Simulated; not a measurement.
What BLYP and CCSD(T) cost for CH5GaO2Si

CH5GaO2Si (SMILES [OH][Ga]1[O]C[SiH2]1) has 10 atoms, and is taken here as neutral and with spin multiplicity 1. A run at the CCSD(T)/def2-TZVPP level (253 basis functions) finished in 62 s, on 4 threads of an Intel Xeon 6975P-C (Granite Rapids).

Neighbour distances include: Ga–Si 2.37 Å, Ga–O 1.77 to 1.84 Å, Si–C 1.92 Å, C–O 1.43 Å. Single points, computed with an electronic-structure code. Each run used 4 threads of an Intel Xeon 6975P-C (Granite Rapids).

Method     Basis                       Energy (hartree)  Correlation energy (hartree)  HOMO–LUMO gap (eV)  Dipole (D)  Wall time  Notes
BLYP-D4    def2-TZVPP (253 functions)  −2406.07241       –                             4.18                –           1.2 s
revPBE-D4  def2-TZVPP (253 functions)  −2405.79241       –                             4.22                –           1.2 s
B97M-V     def2-TZVPP (253 functions)  −2405.53943       –                             4.59                –           4.3 s
r²SCAN-D4  def2-TZVPP (253 functions)  −2405.89921       –                             4.59                1.05        2.5 s      also forces
HSE06-D4   def2-TZVPP (253 functions)  −2405.43659       –                             5.51                –           2.1 s
PBE0-D4    def2-TZVPP (253 functions)  −2405.45297       –                             6.28                –           1.9 s
ωB97X-V    def2-TZVPP (253 functions)  −2405.74333       –                             10.55               –           4.0 s
B2PLYP     def2-TZVPP (253 functions)  −2405.41242       –                             –                   –           3.2 s      17 frozen orbitals
MP2        def2-QZVPP (480 functions)  −2404.15661       −1.30007                      –                   –           14 s       17 frozen orbitals
RPA@PBE    def2-TZVPP (253 functions)  −2404.28544       −1.57473                      –                   –           3.9 s      17 frozen orbitals
CCSD(T)    def2-TZVPP (253 functions)  −2403.85454       −1.05613                      –                   –           62 s       17 frozen orbitals

With matching settings and hardware, B2PLYP/def2-TZVPP took about 2.7 times as long as BLYP-D4/def2-TZVPP, RPA@PBE/def2-TZVPP about 3.2 times and CCSD(T)/def2-TZVPP about 52 times. No ratio to BLYP-D4/def2-TZVPP is drawn for r²SCAN-D4/def2-TZVPP or MP2/def2-QZVPP, since the runs differ in settings.

The CCSD(T)/def2-TZVPP run was launched with:
    dft run in.yaml --threads 4 --pin off --events-out ev --progress --plain --max-ram 10444MiB

Each time is the wall time of a single run on a shared host, where other jobs can slow it. The times of the program are those of a development build of December 2026. Unless noted, its times include a search for a lower state from other starts. Results belong to these settings; their convergence is not shown here.
